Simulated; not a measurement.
# Timings for ScHg2: PBEsol and r²SCAN

The system is a crystal of composition ScHg2. A relaxation of cell and atoms at the r²SCAN level (3 atoms, 12×12×12 k mesh) needed 2.4 min, on 1 thread of an Intel Xeon Platinum 8259CL (Cascade Lake). Every run below took under five minutes.

Starting cell: 3 atoms, space group P6/mmm, edges of 4.705, 4.705 and 3.411 Å, angles of 90°, 90° and 120°, 21.80 Å³ per atom. Relaxation of cell and atoms, run with an electronic-structure code. Settings: plane waves to 500 eV with PAW; a 12×12×12 k mesh; no spin polarisation. r²SCAN took 2.4 min on 1 thread of an Intel Xeon Platinum 8259CL (Cascade Lake). Result: relaxed volume 21.42 Å³/atom, no gap.

Starting cell: 3 atoms, space group P6/mmm, edges of 4.695, 4.695 and 3.294 Å, angles of 90°, 90° and 120°, 20.96 Å³ per atom. Relaxation of cell and atoms, computed with an electronic-structure code. Settings: plane waves to 420 eV with PAW; a 12×12×12 k mesh; no spin polarisation. PBEsol took 56 s on 1 thread of an Intel Xeon Platinum 8488C (Sapphire Rapids). Result: relaxed volume 20.75 Å³/atom, no gap.

The r²SCAN run was launched with `dft run input.yaml --threads 1 --pin off --max-ram 2560MiB --backend cpu --events-out ev --progress --plain --runs-dir out`.

Times are wall-clock times, each measured once on a shared host, where other jobs can slow it. The program was a development build of December 2026, and later builds may differ in speed. Results belong to these settings; their convergence is not shown here.
